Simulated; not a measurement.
# Mg2LaPd at 3 levels of theory: results, times and hardware

The system is a crystal of composition Mg2LaPd. A relaxation of cell and atoms at the r²SCAN level (8 atoms, 8×8×4 k mesh) took 66 s, on 8 threads of an Arm Neoverse V1. Every run below took under five minutes.

Starting cell: 8 atoms, space group Cmcm, edges of 5.697, 5.697 and 8.355 Å, angles of 90°, 90° and 135°, 23.95 Å³ per atom. Relaxations of cell and atoms, run with an electronic-structure code. Settings: an 8×8×4 k mesh; no spin polarisation. Hardware for each run: 8 threads of an Arm Neoverse V1.

| Method | Basis | Relaxed volume (Å³/atom) | Gap (eV) | Wall time |
| --- | --- | --- | --- | --- |
| PBE | PAW, 420 eV | 23.96 | none | 25 s |
| PBEsol | PAW, 420 eV | 23.01 | none | 37 s |
| r²SCAN | PAW, 500 eV | 23.76 | none | 66 s |

No ratio to PBE is drawn for r²SCAN, since the runs differ in settings.

The r²SCAN run was launched with `dft run input.yaml --threads 8 --pin off --max-ram 14336MiB --backend cpu --events-out ev --progress --plain --runs-dir out`.

Each time is the wall time of a single run on a host shared with other jobs, which makes it rough. The times of the program are those of a development build of December 2026. Results belong to these settings; their convergence is not shown here.
